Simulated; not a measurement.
# The cost of calculations on ZnSi11O23

The system is a supercell of composition ZnSi11O23 with a charge of +1 per cell. A run at the HSE06 level (35 atoms, 1×1×1 shifted k mesh) took 41 s, on 8 threads of an AMD EPYC 9R45 (Zen 5), building on an earlier run. Every run below took under a minute.

Cell: 35 atoms, edges of 7.454, 7.454 and 10.042 Å, angles of 70.3°, 70.3° and 71.4°, 13.75 Å³ per atom. Single points with forces, computed with an electronic-structure code. Settings: a 1×1×1 shifted k mesh; spin-polarised; total moment held. Each one ran with 8 threads of an AMD EPYC 9R45 (Zen 5).

| Method | Basis | Gap (eV) | Largest force (eV/Å) | Net moment (μB) | Wall time | Notes |
| --- | --- | --- | --- | --- | --- | --- |
| PBE | PAW (an earlier set), 550 eV | 0.29 | 0.026 | 1.00 | 4.8 s |  |
| r²SCAN | PAW (an earlier set), 500 eV | 0.49 | 0.423 | 1.00 | 7.3 s |  |
| HSE06 | PAW (an earlier set), 420 eV | 1.25 | 0.529 | 1.00 | 41 s | started from an earlier run; also populations, field gradients and analysis of states |

No ratio to PBE is drawn for r²SCAN or HSE06, since the runs differ in settings.

The HSE06 run was launched with `dft run input.yaml --threads 8 --pin off --max-ram 18841MiB --backend cpu --events-out ev --progress --plain --runs-dir out`.

Times are wall-clock times, each measured once on a shared host, where other jobs can slow it. The times of the program are those of a development build of December 2026. With spin, its times can include a search for a lower state. Gaps lie between the cell's highest filled and lowest empty level on the k mesh. The 1×1×1 mesh is coarse, and a denser one would cost more. Results belong to these settings; their convergence is not shown here.
